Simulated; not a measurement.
# How long does CCSD(T) take for KSiH5O?

KSiH5O (SMILES [OH][K].[SiH4]) has 8 atoms, and is taken here as neutral and with spin multiplicity 1. A run at the CCSD(T)/def2-TZVPD level (164 basis functions) finished in 93 s, on 1 thread of an Intel Xeon at 2.5 GHz (Skylake/Cascade Lake). Every run below took under five minutes.

Neighbour distances: K–O 2.21 Å, Si–H 1.48 Å, O–H 0.95 Å. No bond of normal length joins SiH4 and KHO, which come within 3.07 Å. Single points, computed with an electronic-structure code. Settings: def2-TZVPD (164 functions). Each run used 1 thread of an Intel Xeon at 2.5 GHz (Skylake/Cascade Lake).
- HF: 4.8 s; energy −965.89825 hartree
- HSE06: 11 s; energy −967.28710 hartree
- r²SCANh-D3(BJ): 16 s; energy −967.57872 hartree
- ωB97X: 36 s; energy −967.67247 hartree
- CCSD(T) (11 frozen orbitals): 93 s; energy −966.52017 hartree, correlation energy −0.62188 hartree

No ratio to HF is drawn for the higher levels, because of different settings or possibly different loads on the hosts.

The CCSD(T) run was launched with `dft run molecule.yaml --threads 1 --pin off --max-ram 2610MiB --events-out events.jsonl --progress --plain --runs-dir runs`.

Times are wall-clock times, each measured once on a shared host, where other jobs can slow it. The times of the program are those of a development build of December 2026. Unless noted, its times include a search for a lower state from other starts. Results belong to these settings; their convergence is not shown here.
